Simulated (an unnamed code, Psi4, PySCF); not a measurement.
How long does CCSD(T) take for C2H6Mg?

C2H6Mg (SMILES [CH3][Mg][CH3]) has 9 atoms, and is taken here as neutral and with spin multiplicity 1. A run at the CCSD(T)/def2-TZVPP level (178 basis functions) needed 15 s in the unnamed code, on 4 threads of an Intel Xeon Platinum 8488C (Sapphire Rapids).

Neighbour distances: Mg–C 2.09 Å, C–H 1.10 Å. Single points, computed with the unnamed code. Hardware for each run: 4 threads of an Intel Xeon Platinum 8488C (Sapphire Rapids).

Method      Basis                       Energy (hartree)  Correlation energy (hartree)  HOMO–LUMO gap (eV)  Wall time  Notes
LDA         def2-TZVPP (178 functions)  −278.18121        –                             4.21                0.45 s
revPBE-D4   def2-TZVPP (178 functions)  −279.85811        –                             4.14                0.65 s
B97M-V      def2-TZVPP (178 functions)  −279.87189        –                             4.41                2.3 s
r²SCAN-D4   def2-TZVPP (178 functions)  −279.83314        –                             4.82                1.3 s      also forces
HSE06-D4    def2-TZVPP (178 functions)  −279.69501        –                             5.22                1.0 s
PBE0-D4     def2-TZVPP (178 functions)  −279.70620        –                             5.95                0.85 s
r²SCAN0-D4  def2-TZVPP (178 functions)  −279.82118        –                             6.37                1.3 s
B2PLYP      def2-TZVPP (178 functions)  −279.76752        –                             –                   1.4 s      3 frozen orbitals
MP2         def2-QZVPP (357 functions)  −279.49555        −0.64005                      –                   4.8 s      3 frozen orbitals
RPA@PBE     def2-TZVPP (178 functions)  −279.77852        −0.95993                      –                   1.9 s      3 frozen orbitals
CCSD(T)     def2-TZVPP (178 functions)  −279.47393        −0.63114                      –                   15 s       3 frozen orbitals

At the same numerical settings on the same kind of machine, B2PLYP/def2-TZVPP took about 0.62 times as long as B97M-V/def2-TZVPP, RPA@PBE/def2-TZVPP about 0.82 times and CCSD(T)/def2-TZVPP about 6.6 times. A ratio under one can come from fewer iterations or a quieter host. No ratio to B97M-V/def2-TZVPP is drawn for PBE0-D4/def2-TZVPP or MP2/def2-QZVPP, because of different settings or a very short run.

Neighbour distances: Mg–C 2.09 Å, C–H 1.10 Å. Single points, computed with PySCF 2.14.0. Settings: def2-TZVPP (178 functions); density fitting. Hardware for each run: 4 threads of an AMD EPYC 7R43 (Zen 3).

Method     Energy (hartree)  Correlation energy (hartree)  HOMO–LUMO gap (eV)  Notes
PBE-D4     −279.67203        –                             4.16
r²SCAN-D4  −279.83318        –                             4.82
PBE0-D4    −279.70626        –                             5.95
B2PLYP     −279.76752        –                             –                   3 frozen orbitals
MP2        −279.41823        −0.57547                      –                   3 frozen orbitals
CCSD(T)    −279.47431        −0.63154                      –                   3 frozen orbitals

MP2 gives 91 % of the correlation energy of CCSD(T).

Neighbour distances: Mg–C 2.09 Å, C–H 1.10 Å. Single points, computed with Psi4 1.11. Settings: density fitting. Hardware for each run: 2 threads of an AMD EPYC 7R43 (Zen 3).

Method     Basis                       Energy (hartree)  Correlation energy (hartree)  HOMO–LUMO gap (eV)  Dipole (D)  Notes
PBE-D4     def2-TZVPP (178 functions)  −279.67203        –                             4.16                0.01
r²SCAN-D4  def2-TZVPP (178 functions)  −279.83324        –                             4.82                0.02
ωB97M-V    def2-TZVPP (178 functions)  −279.84434        –                             9.15                0.02
MP2        def2-QZVPP (357 functions)  −279.49533        −0.63986                      –                   –           3 frozen orbitals; density fitting for correlation
CCSD(T)    def2-TZVPP (178 functions)  −279.47432        −0.63155                      –                   –           3 frozen orbitals; density fitting for correlation

No ratio to PBE-D4/def2-TZVPP is drawn for the higher levels, since the runs differ in settings.

The CCSD(T)/def2-TZVPP (unnamed code) run was launched with:
    dft run in.yaml --threads 4 --pin off --events-out ev --progress --plain --max-ram 10444MiB

Each time is the wall time of a single run on a shared host, where other jobs can slow it. The unnamed code was a development build of December 2026, and later builds may differ in speed. Unless noted, its times include a search for a lower state from other starts. The results hold for the settings shown, and need not be converged.
